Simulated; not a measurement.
# Timings for Mg13O11: r²SCAN and HSE06

The system is a supercell of composition Mg13O11. A run at the HSE06 level (24 atoms, 1×1×1 shifted k mesh) finished in 7.2 s, on one NVIDIA H100 GPU and 4 threads of an AMD EPYC 7R13 (Zen 3).

Cell: 24 atoms, edges of 5.960, 5.960 and 8.940 Å, angles of 60°, 9.36 Å³ per atom. Single points with forces, populations and analysis of states, computed with an electronic-structure code. Settings: a 1×1×1 shifted k mesh; no spin polarisation; symmetry off.

| Method | Basis | Gap (eV) | Largest force (eV/Å) | Wall time | Hardware |
| --- | --- | --- | --- | --- | --- |
| r²SCAN | PAW, 500 eV | 1.20 | 0.240 | 6.7 s | 4 threads, AMD EPYC 7R13 (Zen 3) |
| HSE06 | PAW, 420 eV | 1.80 | 0.208 | 7.2 s | 1 × NVIDIA H100 + 4 threads, AMD EPYC 7R13 (Zen 3) |

No ratio is drawn from the two times, since the runs differ in hardware and settings. At one k point in this cell, the results of HSE06 may be off.

The HSE06 run was launched with `dft run in.yaml --threads 4 --pin off --max-ram 61750MiB --runs-dir r --events-out ev --progress --plain --backend cuda --devices 0, --max-vram 37GiB`.

Times are wall-clock times, each measured once on a host shared with other jobs, which makes it rough. Other jobs may have used the GPU too. The program was a development build of December 2026, and later builds may differ in speed. Gaps lie between the cell's highest filled and lowest empty level on the k mesh. The 1×1×1 mesh is coarse, and a denser one would cost more. Results belong to these settings; their convergence is not shown here.
